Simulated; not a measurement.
# What PBE and CCSD(T) cost for C2H6F2HfO2

C2H6F2HfO2 has 13 atoms, and is taken here with a charge of +1 and with spin multiplicity 2. A run at the CCSD(T)/def2-TZVPP level (326 basis functions) finished in 2.3 min, on one NVIDIA H100 GPU and 2 threads of an AMD EPYC 7R13 (Zen 3). Every run below took under five minutes.

Neighbour distances: Hf–F 1.92 Å, Hf–O 1.91 Å, C–O 1.39 Å, C–H 1.09 Å. Single points, run with an electronic-structure code. Settings: unrestricted; core potential. Each run used one NVIDIA H100 GPU and 2 threads of an AMD EPYC 7R13 (Zen 3).

| Method | Basis | Energy (hartree) | Correlation energy (hartree) | Wall time | Notes |
| --- | --- | --- | --- | --- | --- |
| PBE-D4 | def2-TZVPP (326 functions) | −477.67846 | – | 26 s |  |
| r²SCAN-D4 | def2-TZVPP (326 functions) | −477.92439 | – | 29 s |  |
| B3LYP-D4 | def2-TZVPP (326 functions) | −478.12801 | – | 13 s |  |
| PBE0-D4 | def2-TZVPP (326 functions) | −477.62856 | – | 18 s |  |
| ωB97M-V | def2-TZVPP (326 functions) | −477.85556 | – | 19 s |  |
| B2PLYP | def2-TZVPP (326 functions) | −477.70872 | – | 21 s | 6 frozen orbitals |
| MP2 | def2-QZVPP (603 functions) | −477.20515 | −1.73993 | 25 s | 6 frozen orbitals |
| CCSD(T) | def2-TZVPP (326 functions) | −477.12690 | −1.68310 | 2.3 min | 6 frozen orbitals |

No ratio to PBE-D4/def2-TZVPP is drawn for the higher levels, because of different settings or searches for a lower state.

The CCSD(T)/def2-TZVPP run was launched with `dft run in.yaml --threads 2 --pin off --events-out ev --progress --plain --max-ram 32768MiB --backend cuda --devices 0, --max-vram 18GiB`.

Each time is the wall time of a single run on a host shared with other jobs, which makes it rough. Other jobs may have used the GPU too. The program was a development build of December 2026, and later builds may differ in speed. Unless noted, its times include a search for a lower state from other starts. The results hold for the settings shown, and need not be converged.
